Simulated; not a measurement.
# The cost of calculations on C4H9NO2

C4H9NO2 (SMILES COC1CC(N)O1) has 16 atoms, and is taken here as neutral and with spin multiplicity 1. A run at the CCSD(T)/def2-SVP level (143 basis functions) needed 42 s, on 2 threads of an Intel Xeon Platinum 8488C (Sapphire Rapids). Every run below took under a minute.

Neighbour distances include: C–O 1.39 to 1.48 Å, C–N 1.41 Å, C–C 1.52 to 1.54 Å, N–H 1.02 Å. Single points, run with an electronic-structure code. Each one ran with 2 threads of an Intel Xeon Platinum 8488C (Sapphire Rapids).

| Method | Basis | Energy (hartree) | Correlation energy (hartree) | HOMO–LUMO gap (eV) | Dipole (D) | Wall time | Notes |
| --- | --- | --- | --- | --- | --- | --- | --- |
| PBE0 | def2-SVPD (218 functions) | −362.35907 | – | 8.21 | 0.44 | 8.4 s | also forces |
| MP2 | def2-TZVPP (343 functions) | −362.34988 | −1.35997 | – | – | 13 s | 7 frozen orbitals |
| CCSD(T) | def2-SVP (143 functions) | −361.75511 | −1.18438 | – | – | 42 s | 7 frozen orbitals |

No ratio to PBE0/def2-SVPD is drawn for MP2/def2-TZVPP or CCSD(T)/def2-SVP, since the runs differ in settings.

Another geometry was used too. Neighbour distances include: C–O 1.38 to 1.43 Å, C–N 1.43 Å, C–C 1.53 to 1.55 Å, N–H 1.01 Å. Single point, run with an electronic-structure code. Settings: def2-SVP (143 functions); no search from other starts. r²SCAN-D4 took 2.0 s on 2 threads of an Intel Xeon Platinum 8488C (Sapphire Rapids). Result: energy −362.52440 hartree, HOMO–LUMO gap 7.33 eV.

The CCSD(T)/def2-SVP run was launched with `dft run input.yaml --threads 2 --pin off --max-ram 5220MiB --events-out events.jsonl --progress --plain --runs-dir runs`.

Each time is the wall time of a single run on a shared host, where other jobs can slow it. The program was a development build of December 2026, and later builds may differ in speed. Unless noted, its times include a search for a lower state from other starts. The results hold for the settings shown, and need not be converged.
